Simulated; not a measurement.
# How long does LC-ωPBE take for AlSnSiNH6O?

AlSnSiNH6O has 11 atoms, and is taken here with a charge of −1 and with spin multiplicity 2. A run at the LC-ωPBE/def2-SVPD level (171 basis functions) needed 11 s, on 4 threads of an Arm Neoverse V1. Every run below took under a minute.

Neighbour distances include: Al–Sn 2.67 Å, Sn–N 2.08 Å, Al–Si 2.44 Å, Al–O 1.69 Å. Single points with forces, run with an electronic-structure code. Settings: core potential. Each one ran with 4 threads of an Arm Neoverse V1.
- LC-ωPBE (def2-SVPD, 171 functions; unrestricted): 11 s; energy −879.39988 hartree
- r²SCAN50 (def2-mTZVP, 141 functions; restricted open-shell; density fitting; scalar-relativistic): 13 s; energy −880.79354 hartree

No ratio is drawn from the two times, since the runs differ in settings.

The LC-ωPBE/def2-SVPD run was launched with `dft run in.yaml --threads 4 --pin off --events-out ev --progress --plain --max-ram 10444MiB`.

Each time is the wall time of a single run on a shared host, where other jobs can slow it. The program was a development build of December 2026, and later builds may differ in speed. Unless noted, its times include a search for a lower state from other starts. The results hold for the settings shown, and need not be converged.
